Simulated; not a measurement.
# What PBEsol and r²SCAN cost for Tl2SnF6

The system is a crystal of composition Tl2SnF6. A relaxation of cell and atoms at the r²SCAN+rVV10 level (9 atoms, 6×6×4 k mesh) took 49 s, on 4 threads of an Arm Neoverse V1. Every run below took under a minute.

Starting cell: 9 atoms, space group P-31m, edges of 6.265, 6.265 and 5.158 Å, angles of 90°, 90° and 120°, 19.48 Å³ per atom. Relaxation of cell and atoms, computed with an electronic-structure code. Settings: plane waves to 500 eV with PAW; a 6×6×4 k mesh; no spin polarisation. r²SCAN+rVV10 took 49 s on 4 threads of an Arm Neoverse V1. Result: relaxed volume 19.04 Å³/atom, gap 3.62 eV.

Starting cell: 9 atoms, space group P-31m, edges of 5.696, 5.696 and 5.345 Å, angles of 90°, 90° and 120°, 16.69 Å³ per atom. Relaxation of cell and atoms, run with an electronic-structure code. Settings: plane waves to 420 eV with PAW; a 6×6×4 k mesh; no spin polarisation. PBEsol took 54 s on 4 threads of an Arm Neoverse V1. Result: relaxed volume 19.48 Å³/atom, gap 3.06 eV.

The r²SCAN+rVV10 run was launched with `dft run input.yaml --threads 4 --pin off --max-ram 4608MiB --backend cpu --events-out ev --progress --plain --runs-dir out`.

Each time is the wall time of a single run on a host shared with other jobs, which makes it rough. The program was a development build of December 2026, and later builds may differ in speed. Gaps are read on the k mesh, which can miss the band edges. Results belong to these settings; their convergence is not shown here.
